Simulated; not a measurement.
The cost of calculations on CH7AlCaGe

CH7AlCaGe has 11 atoms, and is taken here as neutral and with spin multiplicity 1. A run at the r²SCAN-D4/def2-SVP level (123 basis functions) needed 3.6 s, on 2 threads of an Arm Neoverse V2.

Neighbour distances include: Ca–Ge 2.62 Å, Al–Ge 2.87 Å, Ca–Al 2.90 Å, Ca–C 3.12 Å. Single points, computed with an electronic-structure code. Hardware for each run: 2 threads of an Arm Neoverse V2.

Method     Basis                     Energy (hartree)  Wall time  Notes
r²SCAN-D4  def2-SVP (123 functions)  −3038.73467       3.6 s      no search from other starts
HF         STO-3G (52 functions)     −3002.07063       0.28 s

No cost ratio is given, since the runs differ in settings.

The r²SCAN-D4/def2-SVP run was launched with:
    dft run input.yaml --threads 2 --pin off --max-ram 4350MiB --events-out events.jsonl --progress --plain --runs-dir runs

Times are wall-clock times, each measured once on a shared host, where other jobs can slow it. The program was a development build of December 2026, and later builds may differ in speed. Unless noted, its times include a search for a lower state from other starts. Results belong to these settings; their convergence is not shown here.
